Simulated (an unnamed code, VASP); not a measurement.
# Sr2PtSb2: results and run times by method

The system is a crystal of composition Sr2PtSb2. A relaxation of cell and atoms at the r²SCAN+rVV10 level (10 atoms, 4×4×6 k mesh) took 2.1 min in the unnamed code, on 4 threads of an Arm Neoverse V1.

Starting cell: 10 atoms, space group P4/mbm, edges of 7.361, 7.361 and 4.977 Å, angles of 90°, 26.96 Å³ per atom. Relaxation of cell and atoms, run with the unnamed code. Further output: fields on a grid. Settings: plane waves to 500 eV with PAW; a 4×4×6 k mesh; no spin polarisation. r²SCAN+rVV10 took 2.1 min on 4 threads of an Arm Neoverse V1. Result: relaxed volume 27.54 Å³/atom, no gap.

The cell is the same as at the start above. Single point with forces, stress and fields on a grid, run with VASP 6.6.1. Settings: plane waves to 500 eV with PAW (Pt, Sb, Sr_sv); a 4×4×6 k mesh; no spin polarisation; PBEsol. Result: no gap, pressure 0.1 GPa, largest force 0.017 eV/Å.

The r²SCAN+rVV10 run was launched with `dft run input.yaml --threads 4 --pin off --max-ram 4608MiB --backend cpu --events-out ev --progress --plain --runs-dir out`.

Times are wall-clock times, each measured once on a shared host, where other jobs can slow it. The unnamed code was a development build of December 2026, and later builds may differ in speed. The results hold for the settings shown, and need not be converged.
